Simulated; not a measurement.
# SnSiNH4Cl: results and run times by method

SnSiNH4Cl (SMILES Cl[SiH]=[NH+][SnH2-]) has 8 atoms, and is taken here as neutral and with spin multiplicity 1. A run at the r²SCAN-D4/def2-SVP level (96 basis functions) took 4.8 s, on 1 thread of an Arm Neoverse V1. Every run below took under ten seconds.

Neighbour distances include: Sn–N 2.52 Å, Si–Cl 1.97 Å, Si–N 1.63 Å, Sn–H 1.81 to 1.86 Å. Single points, computed with an electronic-structure code. Each run used 1 thread of an Arm Neoverse V1.
- r²SCAN-D4 (def2-SVP, 96 functions; no search from other starts; core potential): 4.8 s; energy −1020.85816 hartree, HOMO–LUMO gap 2.85 eV
- HF (STO-3G, 54 functions): 0.93 s; energy −6759.44396 hartree

No cost ratio is given, since the runs differ in settings.

The r²SCAN-D4/def2-SVP run was launched with `dft run input.yaml --threads 1 --pin off --max-ram 2610MiB --events-out events.jsonl --progress --plain --runs-dir runs`.

Each time is the wall time of a single run on a host shared with other jobs, which makes it rough. The program was a development build of December 2026, and later builds may differ in speed. Unless noted, its times include a search for a lower state from other starts. The results hold for the settings shown, and need not be converged.
